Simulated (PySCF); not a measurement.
# YbB2H8: results and run times by method

YbB2H8 has 11 atoms, and is taken here as neutral and with spin multiplicity 1. A run at the B3LYP level (99 basis functions) needed 5.1 s in PySCF, on 2 threads of an Arm Neoverse V1, building on an earlier run. Every run below took under ten seconds.

Neighbour distances: Yb–B 2.52 Å, Yb–H 2.36 to 2.37 Å, B–H 1.21 to 1.26 Å. Single points with forces, run with PySCF 2.14.0. Settings: Yb lcecp-0-SVP with ECP60, B def2-SVP, H def2-SVP (99 functions); density fitting; 14 f electrons in the core, outside the multiplicity; started from an earlier run. Hardware for each run: 2 threads of an Arm Neoverse V1.
- BLYP: 5.3 s; energy −87.38774 hartree, HOMO–LUMO gap 4.25 eV, dipole 0.03 D
- B3LYP: 5.1 s; energy −87.51176 hartree, HOMO–LUMO gap 5.93 eV, dipole 0.03 D

No cost ratio is given, because of a start from an earlier run.

The B3LYP run was launched with `OMP_NUM_THREADS=2 python run.py`.

Each time is the wall time of a single run on a host shared with other jobs, which makes it rough. The results hold for the settings shown, and need not be converged.
